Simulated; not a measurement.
# What r²SCAN and CCSD(T) cost for C5H7OP

C5H7OP (SMILES CPc1ccco1) has 14 atoms, and is taken here as neutral and with spin multiplicity 1. A run at the CCSD(T)/def2-SVP level (137 basis functions) needed 22 s, on 4 threads of an Arm Neoverse V1. Every run below took under a minute.

Neighbour distances include: C–P 1.82 to 1.87 Å, C–O 1.36 to 1.38 Å, C–C 1.38 to 1.43 Å, P–H 1.44 Å. Single points, run with an electronic-structure code. Hardware for each run: 4 threads of an Arm Neoverse V1.

| Method | Basis | Energy (hartree) | Correlation energy (hartree) | Wall time | Notes |
| --- | --- | --- | --- | --- | --- |
| MP2 | def2-TZVPP (326 functions) | −610.28782 | −1.19674 | 9.0 s | 11 frozen orbitals |
| CCSD(T) | def2-SVP (137 functions) | −609.73361 | −1.06483 | 22 s | 11 frozen orbitals |

No cost ratio is given, since the runs differ in settings.

Another geometry was used too. Neighbour distances include: C–P 1.81 to 1.85 Å, C–O 1.34 to 1.35 Å, C–C 1.36 to 1.41 Å, P–H 1.40 Å. Single point, run with an electronic-structure code. Settings: def2-SVP (137 functions); no search from other starts. r²SCAN-D4 took 1.8 s on 4 threads of an Arm Neoverse V1. Result: energy −610.80488 hartree.

The CCSD(T)/def2-SVP run was launched with `dft run input.yaml --threads 4 --pin off --max-ram 7830MiB --events-out events.jsonl --progress --plain --runs-dir runs`.

Each time is the wall time of a single run on a shared host, where other jobs can slow it. The times of the program are those of a development build of December 2026. Unless noted, its times include a search for a lower state from other starts. The results hold for the settings shown, and need not be converged.
